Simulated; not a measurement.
CH3FSi2: results and run times by method

CH3FSi2 (SMILES C[Si](F)=[Si]) has 7 atoms, and is taken here as neutral and with spin multiplicity 1. A run at the r²SCAN-D4/def2-SVP level (79 basis functions) needed 1.3 s, on 2 threads of an Arm Neoverse V1. Every run below took under ten seconds.

Neighbour distances: Si–Si 2.18 Å, Si–F 1.66 Å, Si–C 1.91 Å, C–H 1.09 Å. Single points, run with an electronic-structure code. Hardware for each run: 2 threads of an Arm Neoverse V1.

Method     Basis                    Energy (hartree)  Wall time  Notes
r²SCAN-D4  def2-SVP (79 functions)  −718.27315        1.3 s      no search from other starts
HF         STO-3G (31 functions)    −708.24812        0.14 s

No cost ratio is given, since the runs differ in settings.

The r²SCAN-D4/def2-SVP run was launched with:
    dft run input.yaml --threads 2 --pin off --max-ram 4350MiB --events-out events.jsonl --progress --plain --runs-dir runs

Each time is the wall time of a single run on a host shared with other jobs, which makes it rough. The times of the program are those of a development build of December 2026. Unless noted, its times include a search for a lower state from other starts. Results belong to these settings; their convergence is not shown here.
